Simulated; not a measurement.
# How long does PBE0 take for CH4NZn?

CH4NZn (SMILES C=[NH+][ZnH]) has 7 atoms, and is taken here with a charge of +1 and with spin multiplicity 3, which need not be its ground state. A run at the PBE0/def2-TZVPD level (161 basis functions) took 1.9 min, on 1 thread of an AMD EPYC (Zen 3). Every run below took under five minutes.

Neighbour distances include: Zn–N 1.97 Å, C–N 1.28 Å, Zn–H 1.51 Å, N–H 1.03 Å. Single point, run with an electronic-structure code. Settings: def2-TZVPD (161 functions); unrestricted. PBE0 took 1.9 min on 1 thread of an AMD EPYC (Zen 3). Result: energy −1873.86569 hartree.

Another geometry was used too. Neighbour distances include: Zn–N 2.03 Å, C–N 1.26 Å, Zn–H 1.47 Å, N–H 1.03 Å. Single point, computed with an electronic-structure code. Settings: def2-SVP (79 functions); unrestricted; no search from other starts. r²SCAN-D4 took 14 s on 1 thread of an AMD EPYC (Zen 3). Result: energy −1873.79129 hartree.

The PBE0/def2-TZVPD run was launched with `dft run input.yaml --threads 1 --pin off --max-ram 2610MiB --events-out events.jsonl --progress --plain --runs-dir runs`.

Times are wall-clock times, each measured once on a host shared with other jobs, which makes it rough. The times of the program are those of a development build of December 2026. Unless noted, its times include a search for a lower state from other starts. Results belong to these settings; their convergence is not shown here.
